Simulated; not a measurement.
# Zn16Ge9Si7P32 at 2 levels of theory: results, times and hardware

The system is a periodic cell of composition Zn16Ge9Si7P32. A run at the HSE06 level (64 atoms, 1×1×1 k mesh) took 30 s, on one NVIDIA GB300 GPU and 8 threads of an Arm Neoverse V2. Every run below took under a minute.

Cell: 64 atoms, space group P1, edges of 10.786, 10.787 and 10.591 Å, angles of 90°, 19.25 Å³ per atom. Single point with forces, populations and analysis of states, computed with an electronic-structure code. Settings: plane waves to 420 eV with PAW; a 1×1×1 k mesh; no spin polarisation. HSE06 took 30 s on one NVIDIA GB300 GPU and 8 threads of an Arm Neoverse V2. Result: gap 1.98 eV, largest force 0.547 eV/Å.

The forces show that the atoms are well away from equilibrium.

Starting cell: 64 atoms, space group P1, edges of 10.785, 10.785 and 10.593 Å, angles of 90°, 19.25 Å³ per atom. Relaxation of the atoms and part of the cell, run with an electronic-structure code. Further output: populations. Settings: plane waves to 420 eV with PAW; a 1×1×1 shifted k mesh; no spin polarisation; symmetry off. PBEsol took 13 s on one NVIDIA GB300 GPU and 8 threads of an Arm Neoverse V2. Result: relaxed volume 19.25 Å³/atom, gap 1.65 eV.

The HSE06 run was launched with `dft run in.yaml --threads 8 --pin off --max-ram 76000MiB --runs-dir r --events-out ev --progress --plain --backend cuda --devices 0,`.

Each time is the wall time of a single run on a shared host, where other jobs can slow it. Other jobs may have used the GPU too. The program was a development build of December 2026, and later builds may differ in speed. Gaps are read on the k mesh, which can miss the band edges. Results belong to these settings; their convergence is not shown here.
